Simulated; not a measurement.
# CH2AlPSn: results and run times by method

CH2AlPSn has 6 atoms, and is taken here as neutral and with spin multiplicity 3, which need not be its ground state. A run at the PBE0/def2-TZVPD level (197 basis functions) finished in 48 s, on 1 thread of an Arm Neoverse V2.

Neighbour distances include: Sn–P 2.44 Å, Sn–C 2.26 Å, Al–P 2.35 Å, C–P 1.93 Å. Single point, computed with an electronic-structure code. Settings: def2-TZVPD (197 functions); unrestricted; core potential. PBE0 took 48 s on 1 thread of an Arm Neoverse V2. Result: energy −837.06286 hartree.

Another geometry was used too. Neighbour distances include: Sn–P 2.43 Å, Sn–C 2.30 Å, Al–P 2.36 Å, C–P 1.93 Å. Single point, computed with an electronic-structure code. Settings: def2-SVP (86 functions); unrestricted; no search from other starts; core potential. r²SCAN-D4 took 7.8 s on 1 thread of an Arm Neoverse V2. Result: energy −837.09878 hartree.

The PBE0/def2-TZVPD run was launched with `dft run input.yaml --threads 1 --pin off --max-ram 2610MiB --events-out events.jsonl --progress --plain --runs-dir runs`.

Times are wall-clock times, each measured once on a shared host, where other jobs can slow it. The program was a development build of December 2026, and later builds may differ in speed. Unless noted, its times include a search for a lower state from other starts. Results belong to these settings; their convergence is not shown here.
